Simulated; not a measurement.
# Timings for C2H5F3Ge: HF and r²SCAN

C2H5F3Ge has 11 atoms, and is taken here as neutral and with spin multiplicity 1. A run at the r²SCAN-D4/def2-SVP level (127 basis functions) finished in 8.8 s, on 2 threads of an AMD EPYC (Zen 3). Every run below took under ten seconds.

Neighbour distances include: Ge–F 1.90 Å, Ge–C 2.10 Å, C–F 1.41 Å, C–C 1.51 Å. No bond of normal length joins C2H4F2Ge and HF, which come within 1.78 Å. Single points, run with an electronic-structure code. Hardware for each run: 2 threads of an AMD EPYC (Zen 3).
- r²SCAN-D4 (def2-SVP, 127 functions; no search from other starts): 8.8 s; energy −2455.02887 hartree
- HF (STO-3G, 48 functions): 2.1 s; energy −2423.50067 hartree

No cost ratio is given, since the runs differ in settings.

The r²SCAN-D4/def2-SVP run was launched with `dft run input.yaml --threads 2 --pin off --max-ram 4350MiB --events-out events.jsonl --progress --plain --runs-dir runs`.

Times are wall-clock times, each measured once on a shared host, where other jobs can slow it. The program was a development build of December 2026, and later builds may differ in speed. Unless noted, its times include a search for a lower state from other starts. Results belong to these settings; their convergence is not shown here.
